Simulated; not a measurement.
What PBE and RPA@PBE cost for Sn11H18

Sn11H18 has 29 atoms, and is taken here as neutral and with spin multiplicity 1. A run at the RPA@PBE/def2-SVP level (376 basis functions) needed 13 s, on one NVIDIA H100 GPU and 2 threads of an AMD EPYC 7R13 (Zen 3), building on an earlier run.

Neighbour distances: Sn–Sn 2.81 to 2.83 Å, Sn–H 1.74 Å. Single points, run with an electronic-structure code. Settings: no search from other starts. Each run used one NVIDIA H100 GPU and 2 threads of an AMD EPYC 7R13 (Zen 3).

Method     Basis                      Energy (hartree)  Correlation energy (hartree)  HOMO–LUMO gap (eV)  Dipole (D)  Wall time  Notes
PBE-D4     def2-SVP (376 functions)   −2368.20547       –                             3.47                –           4.7 s      core potential; started from an earlier run
r²SCAN-D4  def2-TZVP (658 functions)  −2369.21149       –                             3.80                –           8.5 s      density fitting; core potential; started from an earlier run
HF         STO-3G (315 functions)     −65607.41689      –                             13.88               –           9.0 s
B3LYP-D4   def2-TZVP (658 functions)  −2369.20532       –                             4.49                0.09        11 s       density fitting; core potential; started from an earlier run; also forces
PBE0-D4    def2-SVP (376 functions)   −2368.34559       –                             5.08                –           8.0 s      core potential; started from an earlier run
MP2        def2-SVP (376 functions)   −2358.64677       −1.23967                      –                   –           9.5 s      44 frozen orbitals; core potential; started from an earlier run
RPA@PBE    def2-SVP (376 functions)   −2359.47901       −2.26984                      –                   –           13 s       44 frozen orbitals; core potential; started from an earlier run

No ratio to PBE-D4/def2-SVP is drawn for the higher levels, because of different settings or a start from an earlier run.

The RPA@PBE/def2-SVP run was launched with:
    dft run in.yaml --threads 2 --pin off --events-out ev --progress --plain --max-ram 32768MiB --backend cuda --devices 0, --max-vram 18GiB

Each time is the wall time of a single run on a host shared with other jobs, which makes it rough. Other jobs may have used the GPU too. The program was a development build of December 2026, and later builds may differ in speed. Results belong to these settings; their convergence is not shown here.
